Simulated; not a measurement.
The cost of calculations on CH3OSe

CH3OSe (SMILES OC[Se]) has 6 atoms, and is taken here as neutral and with spin multiplicity 2. A run at the CCSD(T)/def2-SVP level (75 basis functions) took 21 s, on 1 thread of an Arm Neoverse V2. Every run below took under a minute.

Neighbour distances: C–Se 1.97 Å, C–O 1.39 Å, O–H 0.97 Å, C–H 1.10 to 1.11 Å. Single points, computed with an electronic-structure code. Settings: unrestricted. Hardware for each run: 1 thread of an Arm Neoverse V2.

Method   Basis                       Energy (hartree)  Correlation energy (hartree)  Dipole (D)  Wall time  Notes
PBE0     def2-TZVPD (161 functions)  −2516.28370       –                             1.09        26 s       also forces
MP2      def2-TZVPP (152 functions)  −2515.00007       −0.65719                      –           15 s       11 frozen orbitals
CCSD(T)  def2-SVP (75 functions)     −2514.48019       −0.57592                      –           21 s       11 frozen orbitals

No ratio to PBE0/def2-TZVPD is drawn for MP2/def2-TZVPP or CCSD(T)/def2-SVP, since the runs differ in settings.

Another geometry was used too. Neighbour distances: C–Se 2.00 Å, C–O 1.37 Å, O–H 0.97 Å, C–H 1.09 to 1.10 Å. Single point, run with an electronic-structure code. Settings: def2-SVP (75 functions); unrestricted; no search from other starts. r²SCAN-D4 took 6.9 s on 1 thread of an Arm Neoverse V2. Result: energy −2516.19187 hartree.

The CCSD(T)/def2-SVP run was launched with:
    dft run input.yaml --threads 1 --pin off --max-ram 2610MiB --events-out events.jsonl --progress --plain --runs-dir runs

Each time is the wall time of a single run on a host shared with other jobs, which makes it rough. The program was a development build of December 2026, and later builds may differ in speed. Unless noted, its times include a search for a lower state from other starts. The results hold for the settings shown, and need not be converged.
